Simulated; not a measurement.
# Timings for Al32N31Br: PBEsol and HSE06

The system is a supercell of composition Al32N31Br. A run at the HSE06 level (64 atoms, 1×1×1 shifted k mesh) needed 99 s, on 7 threads of an Arm Neoverse V2. Every run below took under five minutes.

Cell: 64 atoms, edges of 8.755 Å, angles of 90°, 10.49 Å³ per atom. Single point with forces, populations and analysis of states, computed with an electronic-structure code. Settings: plane waves to 420 eV with PAW; a 1×1×1 shifted k mesh; no spin polarisation; symmetry off. HSE06 took 99 s on 7 threads of an Arm Neoverse V2. Result: gap 1.10 eV, largest force 0.110 eV/Å.

At one k point in this cell, the results of HSE06 may be off.

Starting cell: 64 atoms, edges of 8.755 Å, angles of 90°, 10.49 Å³ per atom. Its atoms' positions may differ from those above. Relaxation of the atoms, run with an electronic-structure code. Further output: populations. Settings: plane waves to 420 eV with PAW; a 1×1×1 shifted k mesh; no spin polarisation; symmetry off. PBEsol took 31 s on 7 threads of an Arm Neoverse V2. Result: gap 0.73 eV.

The HSE06 run was launched with `dft run in.yaml --threads 7 --pin off --max-ram 13300MiB --runs-dir r --events-out ev --progress --plain`.

Each time is the wall time of a single run on a shared host, where other jobs can slow it. The times of the program are those of a development build of December 2026. Gaps lie between the cell's highest filled and lowest empty level on the k mesh. The 1×1×1 mesh is coarse, and a denser one would cost more. Results belong to these settings; their convergence is not shown here.
